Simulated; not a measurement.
# What HF and r²SCAN cost for AlNH5O2

AlNH5O2 (SMILES [NH3+][O][AlH][OH]) has 9 atoms, and is taken here with a charge of +1 and with spin multiplicity 1. A run at the r²SCAN-D4/def2-SVP level (85 basis functions) took 0.58 s, on 2 threads of an Intel Xeon 6975P-C (Granite Rapids).

Neighbour distances include: Al–O 1.62 to 1.72 Å, N–O 1.40 Å, Al–H 1.48 Å, O–H 0.95 Å. Single points, run with an electronic-structure code. Each one ran with 2 threads of an Intel Xeon 6975P-C (Granite Rapids).
- r²SCAN-D4 (def2-SVP, 85 functions; no search from other starts): 0.58 s; energy −450.02982 hartree, HOMO–LUMO gap 5.77 eV
- HF (STO-3G, 29 functions): 0.08 s; energy −443.15966 hartree

No ratio is drawn from the two times, since the runs differ in settings.

The r²SCAN-D4/def2-SVP run was launched with `dft run input.yaml --threads 2 --pin off --max-ram 4350MiB --events-out events.jsonl --progress --plain --runs-dir runs`.

Each time is the wall time of a single run on a shared host, where other jobs can slow it. The program was a development build of December 2026, and later builds may differ in speed. Unless noted, its times include a search for a lower state from other starts. Results belong to these settings; their convergence is not shown here.
